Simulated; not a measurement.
# C6H8Br2N4Ni: results and run times by method

C6H8Br2N4Ni has 21 atoms, and is taken here as neutral and with spin multiplicity 3, which need not be its ground state. A run at the RPA@PBE/def2-TZVP level (499 basis functions) took 9.0 s, on one NVIDIA H100 GPU and 2 threads of an AMD EPYC 7R13 (Zen 3), building on an earlier run.

Neighbour distances include: Ni–Br 2.43 Å, Ni–C 1.92 Å, C–N 1.36 to 1.38 Å, C–C 1.38 Å. Single points, computed with an electronic-structure code. Settings: unrestricted; no search from other starts. Each one ran with one NVIDIA H100 GPU and 2 threads of an AMD EPYC 7R13 (Zen 3).

| Method | Basis | Energy (hartree) | Correlation energy (hartree) | Dipole (D) | Wall time | Notes |
| --- | --- | --- | --- | --- | --- | --- |
| PBE-D4 | def2-TZVP (499 functions) | −7107.89984 | – | 7.61 | 6.0 s | density fitting; started from an earlier run; also forces |
| revPBE-D4 | def2-TZVP (499 functions) | −7108.83172 | – | – | 3.7 s | density fitting; started from an earlier run |
| r²SCAN-D4 | def2-TZVP (499 functions) | −7109.14606 | – | – | 5.5 s | density fitting; started from an earlier run |
| HF | STO-3G (112 functions) | −7023.61878 | – | – | 1.9 s |  |
| PBE0-D4 | def2-TZVP (499 functions) | −7108.08215 | – | – | 6.0 s | density fitting; started from an earlier run |
| MP2 | def2-TZVP (499 functions) | −7104.50549 | −2.86424 | – | 6.0 s | 33 frozen orbitals; started from an earlier run |
| RPA@PBE | def2-TZVP (499 functions) | −7105.72894 | −4.38191 | – | 9.0 s | 33 frozen orbitals; started from an earlier run |

No ratio to PBE-D4/def2-TZVP is drawn for the higher levels, since the runs differ in settings. ⟨S²⟩ of the unrestricted determinant reaches 3.09, against 2.00 for a pure spin state.

The RPA@PBE/def2-TZVP run was launched with `dft run in.yaml --threads 2 --pin off --events-out ev --progress --plain --max-ram 22528MiB --backend cuda --devices 0, --max-vram 18GiB`.

Times are wall-clock times, each measured once on a shared host, where other jobs can slow it. Other jobs may have used the GPU too. The program was a development build of December 2026, and later builds may differ in speed. The results hold for the settings shown, and need not be converged.
